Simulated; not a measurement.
# What PBE and PBE0 cost for WH2OClF5

WH2OClF5 has 10 atoms, and is taken here as neutral and with spin multiplicity 1. A geometry optimisation at the PBE0-D4/def2-SVP level (144 basis functions) took 46 s, on 4 threads of an Arm Neoverse V2. Every run below took under five minutes.

Neighbour distances at the start: W–F 1.85 to 1.86 Å, W–O 1.82 Å, Cl–H 1.34 Å, O–H 0.98 Å. No bond of normal length joins WHOF5 and HCl, which come within 2.12 Å. Geometry optimisation, run with an electronic-structure code. Settings: def2-SVP (144 functions); core potential. PBE0-D4 took 46 s on 4 threads of an Arm Neoverse V2. Result: energy −1101.90868 hartree, dipole 2.45 D.

Neighbour distances at the start: W–F 1.86 to 1.88 Å, W–O 1.92 Å, Cl–H 1.34 Å, O–H 0.98 Å. No bond of normal length joins WHOF5 and HCl, which come within 2.21 Å. Geometry optimisation, run with an electronic-structure code. Settings: def2-SVP (144 functions); core potential. PBE-D4 took 71 s on 4 threads of an Arm Neoverse V1. Result: energy −1101.95813 hartree, dipole 2.97 D.

The PBE0-D4 run was launched with `dft run input.yaml --threads 4 --pin off --max-ram 5120MiB --backend cpu --events-out ev --progress --plain --runs-dir out`.

Times are wall-clock times, each measured once on a shared host, where other jobs can slow it. The program was a development build of December 2026, and later builds may differ in speed. Unless noted, its times include a search for a lower state from other starts. Results belong to these settings; their convergence is not shown here.
